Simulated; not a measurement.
# The cost of calculations on C4H9F3OZr

C4H9F3OZr has 18 atoms, and is taken here as neutral and with spin multiplicity 3, which need not be its ground state. A run at the PBE0-D4/def2-TZVP level (342 basis functions) finished in 1.7 min, on 4 threads of an Intel Xeon Platinum 8488C (Sapphire Rapids). Every run below took under five minutes.

Neighbour distances include: Zr–F 1.92 Å, Zr–O 1.90 Å, C–O 1.43 Å, C–C 1.53 Å. Single points, run with an electronic-structure code. Settings: def2-TZVP (342 functions); unrestricted; no search from other starts; core potential. Hardware for each run: 4 threads of an Intel Xeon Platinum 8488C (Sapphire Rapids).

| Method | Energy (hartree) | Wall time | Notes |
| --- | --- | --- | --- |
| PBE-D4 | −579.42506 | 22 s | started from an earlier run |
| r²SCAN-D4 | −579.74487 | 44 s | started from an earlier run |
| PBE0-D4 | −579.40298 | 1.7 min |  |

No ratio to PBE-D4 is drawn for r²SCAN-D4 or PBE0-D4, because of different settings or a start from an earlier run.

The PBE0-D4 run was launched with `dft run in.yaml --threads 4 --pin off --events-out ev --progress --plain --max-ram 4787MiB`.

Times are wall-clock times, each measured once on a shared host, where other jobs can slow it. The times of the program are those of a development build of December 2026. Results belong to these settings; their convergence is not shown here.
